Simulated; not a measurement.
# YCuSe2 at 3 levels of theory: results, times and hardware

The system is a crystal of composition YCuSe2. A run at the HSE06 level (4 atoms, 4×4×4 k mesh) finished in 1.8 min, on 2 threads of an Arm Neoverse N1. Every run below took under five minutes.

Cell: 4 atoms, space group P4/mmm, edges of 3.989, 3.989 and 5.560 Å, angles of 90°, 22.11 Å³ per atom. Single points with forces and stress, run with an electronic-structure code. Settings: no spin polarisation. Each run used 2 threads of an Arm Neoverse N1.
- PBE (plane waves to 420 eV with PAW; 6×6×6 mesh; also bands on a path): 14 s; no gap, pressure 0.5 GPa
- r²SCAN (plane waves to 500 eV with PAW; 6×6×6 mesh; also bands on a path and fields on a grid): 27 s; no gap, pressure 0.0 GPa
- HSE06 (plane waves to 420 eV with PAW; 4×4×4 mesh): 1.8 min; no gap, pressure 0.1 GPa

No ratio to PBE is drawn for r²SCAN or HSE06, since the runs differ in settings.

Starting cell: 4 atoms, space group P4/mmm, edges of 3.988, 3.988 and 5.598 Å, angles of 90°, 22.26 Å³ per atom. Relaxation of cell and atoms, computed with an electronic-structure code. Settings: plane waves to 500 eV with PAW; a 6×6×4 k mesh; no spin polarisation. r²SCAN took 79 s on 2 threads of an Arm Neoverse N1. Result: relaxed volume 22.11 Å³/atom, no gap.

The HSE06 run was launched with `dft run input.yaml --threads 2 --pin off --max-ram 2211MiB --backend cpu --events-out ev --progress --plain --runs-dir out`.

Each time is the wall time of a single run on a shared host, where other jobs can slow it. The times of the program are those of a development build of December 2026. Results belong to these settings; their convergence is not shown here.
